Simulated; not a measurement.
# What r²SCAN and CCSD(T) cost for C6H4BrN

C6H4BrN (SMILES C#Cc1c[nH]cc1Br) has 12 atoms, and is taken here as neutral and with spin multiplicity 1. A run at the CCSD(T)/def2-SVP level (150 basis functions) finished in 93 s, on 2 threads of an Arm Neoverse V2. Every run below took under five minutes.

Neighbour distances include: C–Br 1.88 Å, C–N 1.36 to 1.37 Å, C–C 1.21 to 1.44 Å, N–H 1.01 Å. Single points, run with an electronic-structure code. Each one ran with 2 threads of an Arm Neoverse V2.
- MP2 (def2-TZVPP, 321 functions; 16 frozen orbitals): 25 s; energy −2857.82807 hartree, correlation energy −1.40907 hartree
- CCSD(T) (def2-SVP, 150 functions; 16 frozen orbitals): 93 s; energy −2857.03083 hartree, correlation energy −1.24153 hartree

No ratio is drawn from the two times, since the runs differ in settings.

Another geometry was used too. Neighbour distances include: C–Br 1.88 Å, C–N 1.36 Å, C–C 1.20 to 1.42 Å, N–H 1.01 Å. Single point, run with an electronic-structure code. Settings: def2-SVP (150 functions); no search from other starts. r²SCAN-D4 took 2.3 s on 4 threads of an Arm Neoverse V1. Result: energy −2859.17973 hartree.

The CCSD(T)/def2-SVP run was launched with `dft run input.yaml --threads 2 --pin off --max-ram 5220MiB --events-out events.jsonl --progress --plain --runs-dir runs`.

Each time is the wall time of a single run on a shared host, where other jobs can slow it. The times of the program are those of a development build of December 2026. Unless noted, its times include a search for a lower state from other starts. The results hold for the settings shown, and need not be converged.
